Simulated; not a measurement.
BeTe2: results and run times by method

BeTe2 has 3 atoms, and is taken here with a charge of −1 and with spin multiplicity 2. A run at the CCSD(T)/def2-TZVPPD level (140 basis functions) needed 21 s, on 4 threads of an Arm Neoverse V2, building on an earlier run. Every run below took under a minute.

Neighbour distances: Te–Te 2.83 Å, Be–Te 2.36 Å. Single points, run with an electronic-structure code. Settings: unrestricted; no search from other starts; core potential; started from an earlier run. Hardware for each run: 4 threads of an Arm Neoverse V2.

Method     Basis                        Energy (hartree)  Correlation energy (hartree)  Wall time  Notes
PBE-D4     def2-TZVPD (140 functions)   −550.86117        –                             2.2 s      also forces
r²SCAN-D4  def2-TZVPD (140 functions)   −551.10338        –                             5.5 s
LC-ωPBE    def2-TZVPD (140 functions)   −550.93691        –                             4.0 s
PBE0-D4    def2-TZVPD (140 functions)   −550.90144        –                             2.9 s
ωB97M-V    def2-TZVPD (140 functions)   −550.82853        –                             11 s
CCSD(T)    def2-TZVPPD (140 functions)  −549.70493        −0.96606                      21 s       8 frozen orbitals

No ratio to PBE-D4/def2-TZVPD is drawn for the higher levels, since the runs differ in settings. The highest filled level lies above zero in at least one run, where the extra charge is then held only by the finite basis.

The CCSD(T)/def2-TZVPPD run was launched with:
    dft run in.yaml --threads 4 --pin off --events-out ev --progress --plain --max-ram 3916MiB

Times are wall-clock times, each measured once on a host shared with other jobs, which makes it rough. The program was a development build of December 2026, and later builds may differ in speed. Results belong to these settings; their convergence is not shown here.
